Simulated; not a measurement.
# How long does HSE06 take for Si32C31O?

The system is a supercell of composition Si32C31O with a charge of −1 per cell. A run at the HSE06 level (64 atoms, 1×1×1 shifted k mesh) took 4.4 min, on 7 threads of an Arm Neoverse V2. Every run below took under five minutes.

Cell: 64 atoms, edges of 8.714 Å, angles of 90°, 10.34 Å³ per atom. Single point with forces, populations and analysis of states, computed with an electronic-structure code. Settings: plane waves to 420 eV with PAW; a 1×1×1 shifted k mesh; spin-polarised; symmetry off. HSE06 took 4.4 min on 7 threads of an Arm Neoverse V2. Result: gap 0.41 eV, largest force 0.076 eV/Å, net moment 1.00 μB.

At one k point in this cell, the results of HSE06 may be off.

Starting cell: 64 atoms, edges of 8.714 Å, angles of 90°, 10.34 Å³ per atom. Its atoms' positions may differ from those above. Relaxation of the atoms, run with an electronic-structure code. Further output: populations. Settings: plane waves to 420 eV with PAW; a 1×1×1 shifted k mesh; spin-polarised; symmetry off. PBEsol took 48 s on 7 threads of an Arm Neoverse V2. Result: gap 0.08 eV, net moment 1.00 μB.

The HSE06 run was launched with `dft run in.yaml --threads 7 --pin off --max-ram 13300MiB --runs-dir r --events-out ev --progress --plain`.

Each time is the wall time of a single run on a shared host, where other jobs can slow it. The times of the program are those of a development build of December 2026. With spin, its times can include a search for a lower state. Gaps lie between the cell's highest filled and lowest empty level on the k mesh. The 1×1×1 mesh is coarse, and a denser one would cost more. Results belong to these settings; their convergence is not shown here.
